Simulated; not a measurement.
# Timings for B63N63Se: PBE, HSE06 and more

The system is a supercell of composition B63N63Se with a charge of −1 per cell. A run at the HSE06 level (127 atoms, 1×1×1 shifted k mesh) took 60 s, on one NVIDIA H100 GPU and 4 threads of an AMD EPYC 7R13 (Zen 3), building on an earlier run.

Cell: 127 atoms, edges of 9.953, 9.953 and 12.991 Å, angles of 90°, 90° and 120°, 8.78 Å³ per atom. Single points with forces, run with an electronic-structure code. Settings: spin-polarised; total moment held. Hardware for each run: one NVIDIA H100 GPU and 4 threads of an AMD EPYC 7R13 (Zen 3).
- PBE (plane waves to 420 eV with PAW (an earlier set); 2×2×2 shifted mesh; started from an earlier run; also populations, field gradients and analysis of states): 22 s; gap 0.44 eV, largest force 0.119 eV/Å, net moment 1.00 μB
- r²SCAN (plane waves to 500 eV with PAW (an earlier set); 1×1×1 shifted mesh): 5.3 s; gap 0.90 eV, largest force 0.338 eV/Å, net moment 1.00 μB
- HSE06 (plane waves to 420 eV with PAW (an earlier set); 1×1×1 shifted mesh; started from an earlier run; also populations, field gradients and analysis of states): 60 s; gap 1.59 eV, largest force 0.324 eV/Å, net moment 1.00 μB

No ratio to PBE is drawn for r²SCAN or HSE06, since the runs differ in settings.

Each time is the wall time of a single run on a shared host, where other jobs can slow it. Other jobs may have used the GPU too. The times of the program are those of a development build of December 2026. With spin, its times can include a search for a lower state. Gaps lie between the cell's highest filled and lowest empty level on the k mesh. The 1×1×1 mesh is coarse, and a denser one would cost more. The results hold for the settings shown, and need not be converged.
